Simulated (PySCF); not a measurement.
# The cost of calculations on CCl2

CCl2 has 3 atoms, and is taken here with a charge of −1 and with spin multiplicity 4, which need not be its ground state. A run at the B97-2/def2-TZVPD level (129 basis functions) finished in 4.2 s in PySCF, on 1 thread of an Arm Neoverse V1.

Neighbour distances: C–Cl 1.67 Å. Single points, computed with PySCF 2.14.0 (with in-house routines). Settings: unrestricted; density fitting. Each one ran with 1 thread of an Arm Neoverse V1.
- B97-2 (def2-TZVPD, 129 functions): 4.2 s; energy −958.43282 hartree
- ωB97X-D3(BJ) (ma-def2-TZVP, 117 functions; continuum solvent, water): 6.7 s; energy −958.44645 hartree

No ratio is drawn from the two times, since the runs differ in settings. The highest filled level lies above zero in at least one run, where the extra charge is then held only by the finite basis.

Times are wall-clock times, each measured once on a host shared with other jobs, which makes it rough. Results belong to these settings; their convergence is not shown here.
